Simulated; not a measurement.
# C2H5BO: results and run times by method

C2H5BO has 9 atoms, and is taken here as neutral and with spin multiplicity 1. A run at the CCSD(T)/def2-TZVPP level (194 basis functions) took 43 s, on 2 threads of an Arm Neoverse V2. Every run below took under a minute.

Neighbour distances include: C–O 1.24 Å, B–O 1.75 Å, C–C 1.47 Å, B–C 1.52 Å. Single points, computed with an electronic-structure code. Each one ran with 2 threads of an Arm Neoverse V2.

| Method | Basis | Energy (hartree) | Correlation energy (hartree) | HOMO–LUMO gap (eV) | Dipole (D) | Wall time | Notes |
| --- | --- | --- | --- | --- | --- | --- | --- |
| BLYP-D4 | def2-TZVPP (194 functions) | −179.27581 | – | 4.15 | – | 1.6 s |  |
| revPBE-D4 | def2-TZVPP (194 functions) | −179.29297 | – | 4.13 | – | 1.6 s |  |
| B97M-V | def2-TZVPP (194 functions) | −179.31627 | – | 4.80 | – | 7.0 s |  |
| r²SCAN-D4 | def2-TZVPP (194 functions) | −179.22343 | – | 4.60 | 3.22 | 3.7 s | also forces |
| HSE06-D4 | def2-TZVPP (194 functions) | −179.10391 | – | 5.87 | – | 2.2 s |  |
| PBE0-D4 | def2-TZVPP (194 functions) | −179.11428 | – | 6.66 | – | 2.0 s |  |
| ωB97X-V | def2-TZVPP (194 functions) | −179.27183 | – | 11.54 | – | 6.0 s |  |
| B2PLYP | def2-TZVPP (194 functions) | −179.17760 | – | – | – | 3.4 s | 4 frozen orbitals |
| MP2 | def2-QZVPP (378 functions) | −178.94694 | −0.71529 | – | – | 14 s | 4 frozen orbitals |
| RPA@PBE | def2-TZVPP (194 functions) | −179.28171 | −1.10474 | – | – | 3.7 s | 4 frozen orbitals |
| CCSD(T) | def2-TZVPP (194 functions) | −178.95143 | −0.72808 | – | – | 43 s | 4 frozen orbitals |

On like hardware and at like settings, B2PLYP/def2-TZVPP took about 2.1 times as long as BLYP-D4/def2-TZVPP, RPA@PBE/def2-TZVPP about 2.3 times and CCSD(T)/def2-TZVPP about 27 times. No ratio to BLYP-D4/def2-TZVPP is drawn for r²SCAN-D4/def2-TZVPP or MP2/def2-QZVPP, since the runs differ in settings.

The CCSD(T)/def2-TZVPP run was launched with `dft run in.yaml --threads 2 --pin off --events-out ev --progress --plain --max-ram 4352MiB`.

Each time is the wall time of a single run on a shared host, where other jobs can slow it. The program was a development build of December 2026, and later builds may differ in speed. Unless noted, its times include a search for a lower state from other starts. The results hold for the settings shown, and need not be converged.
